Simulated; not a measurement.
# What PBE and r²SCAN cost for Ta3N4

The system is a slab of composition Ta3N4. A run at the r²SCAN level (7 atoms, 12×12×1 k mesh) needed 48 s, on 1 thread of an Intel Xeon at 2.5 GHz (Skylake/Cascade Lake). Every run below took under a minute.

Cell: 7 atoms, edges of 2.950, 2.950 and 23.693 Å, angles of 90°, 90° and 120°. Single points with forces and stress, computed with an electronic-structure code. Settings: a 12×12×1 k mesh; no spin polarisation. Each one ran with 1 thread of an Intel Xeon at 2.5 GHz (Skylake/Cascade Lake).
- PBE (plane waves to 420 eV with PAW; also fields on a grid): 33 s; no gap, largest force 7.018 eV/Å
- PBEsol (plane waves to 420 eV with PAW; also fields on a grid): 39 s; no gap, largest force 6.848 eV/Å
- r²SCAN (plane waves to 500 eV with PAW): 48 s; no gap, largest force 7.464 eV/Å

No ratio to PBE is drawn for r²SCAN, since the runs differ in settings. The forces show that the atoms are well away from equilibrium.

The r²SCAN run was launched with `dft run input.yaml --threads 1 --pin off --max-ram 2560MiB --backend cpu --events-out ev --progress --plain --runs-dir out`.

Times are wall-clock times, each measured once on a host shared with other jobs, which makes it rough. The times of the program are those of a development build of December 2026. Results belong to these settings; their convergence is not shown here.
